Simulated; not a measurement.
# SbHF at 2 levels of theory: results, times and hardware

SbHF (SMILES [F][SbH-]) has 3 atoms, and is taken here with a charge of −1 and with spin multiplicity 1. A run at the CCSD(T)/def2-TZVPPD level (113 basis functions) finished in 24 s, on 1 thread of an Intel Xeon at 2.5 GHz (Skylake/Cascade Lake). Every run below took under a minute.

Neighbour distances: Sb–F 2.09 Å, Sb–H 1.75 Å. Single points, computed with an electronic-structure code. Settings: core potential. Hardware for each run: 1 thread of an Intel Xeon at 2.5 GHz (Skylake/Cascade Lake).
- PBE0 (def2-TZVPD, 105 functions; also forces): 4.8 s; energy −340.69416 hartree, HOMO–LUMO gap 2.95 eV
- CCSD(T) (def2-TZVPPD, 113 functions; 5 frozen orbitals): 24 s; energy −339.97968 hartree, correlation energy −0.63102 hartree

No cost ratio is given, since the runs differ in settings. The highest filled level lies above zero in at least one run, where the extra charge is then held only by the finite basis.

The CCSD(T)/def2-TZVPPD run was launched with `dft run input.yaml --threads 1 --pin off --max-ram 2610MiB --events-out events.jsonl --progress --plain --runs-dir runs`.

Each time is the wall time of a single run on a host shared with other jobs, which makes it rough. The program was a development build of December 2026, and later builds may differ in speed. Unless noted, its times include a search for a lower state from other starts. The results hold for the settings shown, and need not be converged.
